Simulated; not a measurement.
C2H5NOS: results and run times by method

C2H5NOS (SMILES N=C(O)CS) has 10 atoms, and is taken here as neutral and with spin multiplicity 1. A run at the CCSD(T)/def2-TZVPP level (236 basis functions) needed 1.9 min, on 4 threads of an Arm Neoverse V2.

Neighbour distances include: C–S 1.80 Å, C–O 1.35 Å, C–N 1.26 Å, C–C 1.51 Å. Single points, run with an electronic-structure code. Hardware for each run: 4 threads of an Arm Neoverse V2.

Method     Basis                       Energy (hartree)  Correlation energy (hartree)  HOMO–LUMO gap (eV)  Dipole (D)  Wall time  Notes
PBE-D4     def2-TZVPP (236 functions)  −607.08033        –                             5.36                1.26        2.1 s      also forces
r²SCAN-D4  def2-TZVPP (236 functions)  −607.34880        –                             6.00                1.31        4.1 s      also forces
B3LYP-D4   def2-TZVPP (236 functions)  −607.51952        –                             7.02                1.26        3.7 s      also forces
PBE0-D4    def2-TZVPP (236 functions)  −607.11878        –                             7.57                –           2.4 s
ωB97X-V    def2-TZVPP (236 functions)  −607.36154        –                             12.04               –           6.5 s
B2PLYP     def2-TZVPP (236 functions)  −607.19836        –                             –                   –           4.7 s      9 frozen orbitals
MP2        def2-QZVPP (448 functions)  −606.62429        −1.01782                      –                   –           19 s       9 frozen orbitals
CCSD(T)    def2-TZVPP (236 functions)  −606.61048        −1.02477                      –                   –           1.9 min    9 frozen orbitals

At the same numerical settings on the same kind of machine, r²SCAN-D4/def2-TZVPP took about 2.0 times as long as PBE-D4/def2-TZVPP, and B3LYP-D4/def2-TZVPP about 1.8 times. No ratio to PBE-D4/def2-TZVPP is drawn for the other higher levels, since the runs differ in settings.

The CCSD(T)/def2-TZVPP run was launched with:
    dft run in.yaml --threads 4 --pin off --events-out ev --progress --plain --max-ram 10444MiB

Times are wall-clock times, each measured once on a host shared with other jobs, which makes it rough. The times of the program are those of a development build of December 2026. Unless noted, its times include a search for a lower state from other starts. Results belong to these settings; their convergence is not shown here.
